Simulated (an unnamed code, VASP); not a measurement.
# What r²SCAN cost for SrTl2Ge2

The system is a crystal of composition SrTl2Ge2. A run at the r²SCAN level (5 atoms, 4×4×4 k mesh) took 6.6 s in the unnamed code, on 1 thread of an Intel Xeon 6975P-C (Granite Rapids).

Cell: 5 atoms, space group I4/mmm, edges of 4.763, 4.763 and 6.712 Å, angles of 69.2°, 69.2° and 90°, 26.34 Å³ per atom. Single points with forces and stress, run with VASP 6.6.1. Settings: plane waves to 520 eV with PAW (Ge_d, Sr_sv, Tl_d); a 4×4×4 k mesh; no spin polarisation. Each one ran with 1 MPI rank on an AMD EPYC 9R45 (Zen 5).
- PBE (also fields on a grid): no gap, pressure 4.4 GPa, largest force 0.911 eV/Å
- PBEsol: no gap, pressure 1.5 GPa, largest force 0.780 eV/Å

The forces show that the atoms are well away from equilibrium.

Another cell: 5 atoms, space group I4/mmm, edges of 4.668, 4.668 and 6.579 Å, angles of 69.2°, 69.2° and 90°, 24.80 Å³ per atom. Single point with forces, stress and fields on a grid, run with the unnamed code. Settings: plane waves to 500 eV with PAW; a 4×4×4 k mesh; no spin polarisation. r²SCAN took 6.6 s on 1 thread of an Intel Xeon 6975P-C (Granite Rapids). Result: no gap, pressure 6.8 GPa, largest force 1.041 eV/Å.

The forces show that the atoms are well away from equilibrium.

The r²SCAN run was launched with `dft run input.yaml --threads 1 --pin off --max-ram 2560MiB --backend cpu --events-out ev --progress --plain --runs-dir out`.

Times are wall-clock times, each measured once on a host shared with other jobs, which makes it rough. The unnamed code was a development build of December 2026, and later builds may differ in speed. The results hold for the settings shown, and need not be converged.
